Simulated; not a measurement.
# What PBE and HSE06 cost for Si215Te

The system is a supercell of composition Si215Te with a charge of +2 per cell. A run at the HSE06 level (216 atoms, 1×1×1 shifted k mesh) needed 3.9 min, on one NVIDIA GB200 GPU and 8 threads of an Arm Neoverse V2.

Cell: 216 atoms, edges of 16.298 Å, angles of 90°, 20.04 Å³ per atom. Single points with forces, populations and analysis of states, computed with an electronic-structure code. Settings: a 1×1×1 shifted k mesh; no spin polarisation; symmetry off.

| Method | Basis | Gap (eV) | Largest force (eV/Å) | Wall time | Hardware |
| --- | --- | --- | --- | --- | --- |
| PBE | PAW, 420 eV | 0.69 | 0.024 | 26 s | 1 × NVIDIA H100 + 4 threads, AMD EPYC 7R13 (Zen 3) |
| r²SCAN | PAW, 500 eV | 0.88 | 0.042 | 39 s | 1 × NVIDIA H100 + 4 threads, AMD EPYC 7R13 (Zen 3) |
| HSE06 | PAW, 420 eV | 1.26 | 0.090 | 3.9 min | 1 × NVIDIA GB200 + 8 threads, Arm Neoverse V2 |

No ratio to PBE is drawn for r²SCAN or HSE06, since the runs differ in hardware or settings. From PBE to HSE06 the gap goes from 0.69 to 1.26 eV.

The HSE06 run was launched with `dft run in.yaml --threads 8 --pin off --max-ram 118750MiB --runs-dir r --events-out ev --progress --plain --backend cuda --devices 0, --max-vram 170GiB`.

Times are wall-clock times, each measured once on a shared host, where other jobs can slow it. Other jobs may have used the GPU too. The times of the program are those of a development build of December 2026. Gaps lie between the cell's highest filled and lowest empty level on the k mesh. Results belong to these settings; their convergence is not shown here.
